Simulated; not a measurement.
# What BLYP and CCSD(T) cost for C2H4AlBS

C2H4AlBS (SMILES BS[C]1=[CH][AlH]1) has 9 atoms, and is taken here as neutral and with spin multiplicity 1. A run at the CCSD(T)/def2-TZVPP level (233 basis functions) took 2.2 min, on 2 threads of an Arm Neoverse V1.

Neighbour distances include: C–S 1.75 Å, B–S 1.76 Å, Al–C 1.85 to 1.86 Å, C–C 1.37 Å. Single points, run with an electronic-structure code. Hardware for each run: 2 threads of an Arm Neoverse V1.

| Method | Basis | Energy (hartree) | Correlation energy (hartree) | HOMO–LUMO gap (eV) | Dipole (D) | Wall time | Notes |
| --- | --- | --- | --- | --- | --- | --- | --- |
| BLYP-D4 | def2-TZVPP (233 functions) | −744.05294 | – | 3.40 | – | 3.6 s |  |
| revPBE-D4 | def2-TZVPP (233 functions) | −743.95060 | – | 3.41 | – | 3.6 s |  |
| B97M-V | def2-TZVPP (233 functions) | −743.94140 | – | 3.92 | – | 16 s |  |
| r²SCAN-D4 | def2-TZVPP (233 functions) | −743.96265 | – | 3.87 | 2.21 | 9.0 s | also forces |
| CAM-B3LYP-D4 | def2-TZVPP (233 functions) | −744.03363 | – | 7.66 | – | 6.5 s |  |
| HSE06-D4 | def2-TZVPP (233 functions) | −743.67839 | – | 4.60 | – | 6.0 s |  |
| PBE0-D4 | def2-TZVPP (233 functions) | −743.69840 | – | 5.36 | – | 5.5 s |  |
| B2PLYP | def2-TZVPP (233 functions) | −743.73893 | – | – | – | 9.5 s | 13 frozen orbitals |
| MP2 | def2-QZVPP (431 functions) | −742.91372 | −0.70266 | – | – | 32 s | 13 frozen orbitals |
| RPA@PBE | def2-TZVPP (233 functions) | −743.25504 | −1.12497 | – | – | 9.5 s | 13 frozen orbitals |
| CCSD(T) | def2-TZVPP (233 functions) | −742.92272 | −0.73403 | – | – | 2.2 min | 13 frozen orbitals |

With matching settings and hardware, B2PLYP/def2-TZVPP took about 2.7 times as long as BLYP-D4/def2-TZVPP, RPA@PBE/def2-TZVPP about 2.7 times and CCSD(T)/def2-TZVPP about 38 times. No ratio to BLYP-D4/def2-TZVPP is drawn for r²SCAN-D4/def2-TZVPP or MP2/def2-QZVPP, since the runs differ in settings.

The CCSD(T)/def2-TZVPP run was launched with `dft run in.yaml --threads 2 --pin off --events-out ev --progress --plain --max-ram 4352MiB`.

Each time is the wall time of a single run on a host shared with other jobs, which makes it rough. The program was a development build of December 2026, and later builds may differ in speed. Unless noted, its times include a search for a lower state from other starts. The results hold for the settings shown, and need not be converged.
